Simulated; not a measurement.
# How long does MP2 take for AlSiH5O?

AlSiH5O has 8 atoms, and is taken here with a charge of +1 and with spin multiplicity 2. A run at the MP2/def2-QZVPP level (347 basis functions) took 50 s, on 2 threads of an Arm Neoverse V1. Every run below took under a minute.

Neighbour distances include: Al–Si 2.45 Å, Al–O 1.70 Å, Si–H 1.49 Å, Al–H 1.59 Å. Single points, run with an electronic-structure code. Settings: unrestricted. Each one ran with 2 threads of an Arm Neoverse V1.

| Method | Basis | Energy (hartree) | Correlation energy (hartree) | Wall time | Notes |
| --- | --- | --- | --- | --- | --- |
| PBE-D4 | def2-TZVPP (185 functions) | −609.52179 | – | 6.0 s |  |
| r²SCAN-D4 | def2-TZVPP (185 functions) | −609.79849 | – | 12 s |  |
| B3LYP-D4 | def2-TZVPP (185 functions) | −609.94552 | – | 4.7 s |  |
| PBE0-D4 | def2-TZVPP (185 functions) | −609.56811 | – | 4.7 s |  |
| ωB97M-V | def2-TZVPP (185 functions) | −609.80550 | – | 17 s |  |
| B2PLYP | def2-TZVPP (185 functions) | −609.59604 | – | 10 s | 11 frozen orbitals |
| MP2 | def2-TZVPP (185 functions) | −608.81227 | −0.42437 | 9.0 s | 11 frozen orbitals |
| MP2 | def2-QZVPP (347 functions) | −608.86510 | −0.45679 | 50 s | 11 frozen orbitals |

No ratio to PBE-D4/def2-TZVPP is drawn for the higher levels, because of different settings or searches for a lower state.

The MP2/def2-QZVPP run was launched with `dft run in.yaml --threads 2 --pin off --events-out ev --progress --plain --max-ram 4352MiB`.

Each time is the wall time of a single run on a host shared with other jobs, which makes it rough. The times of the program are those of a development build of December 2026. Unless noted, its times include a search for a lower state from other starts. The results hold for the settings shown, and need not be converged.
